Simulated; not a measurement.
# CGeN: results and run times by method

CGeN has 3 atoms, and is taken here with a charge of +1 and with spin multiplicity 5, which need not be its ground state. A run at the CCSDT(Q)/cc-pVDZ level (55 basis functions) needed 84 s, on 1 thread of an Arm Neoverse N1.

Neighbour distances: Ge–N 1.68 Å, Ge–C 1.81 Å. Single points, computed with an electronic-structure code.

| Method | Basis | Energy (hartree) | Correlation energy (hartree) | Wall time | Hardware | Notes |
| --- | --- | --- | --- | --- | --- | --- |
| BLYP | cc-pVDZ (55 functions) | −2169.20202 | – | 7.0 s | 1 thread, Arm Neoverse N1 | unrestricted |
| PBE | cc-pVDZ (55 functions) | −2168.73196 | – | 7.0 s | 1 thread, Arm Neoverse N1 | unrestricted |
| r²SCAN | cc-pVDZ (55 functions) | −2169.09908 | – | 21 s | 1 thread, Arm Neoverse N1 | unrestricted |
| HF | cc-pVDZ (55 functions) | −2167.08554 | – | 6.0 s | 1 thread, Arm Neoverse N1 | unrestricted |
| B3LYP | cc-pVDZ (55 functions) | −2169.19006 | – | 4.6 s | 1 thread, Arm Neoverse N1 | unrestricted |
| PBE0 | cc-pVDZ (55 functions) | −2168.77783 | – | 4.7 s | 1 thread, Arm Neoverse N1 | unrestricted |
| ωB97M-V | cc-pVDZ (55 functions) | −2169.00151 | – | 20 s | 1 thread, Arm Neoverse N1 | unrestricted |
| B2PLYP | cc-pVDZ (55 functions) | −2168.64560 | – | 12 s | 1 thread, Arm Neoverse N1 | 16 frozen orbitals; unrestricted |
| MP2 | cc-pVDZ (55 functions) | −2167.30259 | −0.21706 | 8.0 s | 1 thread, Arm Neoverse N1 | 16 frozen orbitals; unrestricted; also forces |
| RPA@PBE | cc-pVDZ (55 functions) | −2167.49878 | −0.48518 | 11 s | 1 thread, Arm Neoverse N1 | 16 frozen orbitals; unrestricted |
| SC-NEVPT2(8,7) | cc-pVDZ (55 functions) | −2167.31695 | – | 21 s | 1 thread, Arm Neoverse N1 | frozen core; restricted open-shell |
| CCSD(T) | cc-pVDZ (55 functions) | −2167.37160 | −0.28606 | 22 s | 1 thread, Arm Neoverse N1 | 16 frozen orbitals; unrestricted |
| CCSD(T) | cc-pVTZ (103 functions) | −2167.52882 | −0.37267 | 68 s | 1 × NVIDIA H100 + 2 threads, AMD EPYC 7R13 (Zen 3) | 16 frozen orbitals; restricted open-shell |
| CCSDT(Q) | cc-pVDZ (55 functions) | −2167.37782 | −0.29228 | 84 s | 1 thread, Arm Neoverse N1 | 16 frozen orbitals; unrestricted |

No ratio to PBE/cc-pVDZ is drawn for the higher levels, because of different hardware or settings or searches for a lower state. ⟨S²⟩ of the unrestricted determinant reaches 6.49, against 6.00 for a pure spin state. CCSDT(Q)/cc-pVDZ lies 6.22 millihartree below CCSD(T)/cc-pVDZ. The T1 diagnostic reaches 0.081, so coupled cluster is less dependable here than usual.

The CCSDT(Q)/cc-pVDZ run was launched with `dft run in.yaml --threads 1 --pin off --events-out ev --progress --plain --max-ram 2393MiB`.

Times are wall-clock times, each measured once on a host shared with other jobs, which makes it rough. Other jobs may have used the GPU too. The times of the program are those of a development build of December 2026. Unless noted, its times include a search for a lower state from other starts. Results belong to these settings; their convergence is not shown here.
